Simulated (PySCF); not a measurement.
# The cost of calculations on C7H24OSi5

C7H24OSi5 (SMILES CO[SiH]1[SiH](C)[SiH](C)[Si](C)(C)[Si]1(C)C) has 37 atoms, and is taken here as neutral and with spin multiplicity 1. An NMR calculation at the PBE0/6-31G* level (250 basis functions) needed 1.8 min in PySCF, on 1 thread of an Arm Neoverse V1. Every run below took under five minutes.

Neighbour distances include: Si–Si 2.33 to 2.39 Å, Si–O 1.64 Å, Si–C 1.91 to 1.92 Å, C–O 1.39 Å. NMR calculations, run with PySCF 2.14.0 (with in-house routines). Settings: 6-31G* (250 functions); density fitting. Each one ran with 1 thread of an Arm Neoverse V1.
- BHandHLYP: 1.7 min; mean C shielding 191.8 ppm, mean H shielding 31.45 ppm, HOMO–LUMO gap 7.53 eV
- PBE0: 1.8 min; mean C shielding 191.6 ppm, mean H shielding 31.16 ppm, HOMO–LUMO gap 5.63 eV

Each time is the wall time of a single run on a shared host, where other jobs can slow it. Results belong to these settings; their convergence is not shown here.
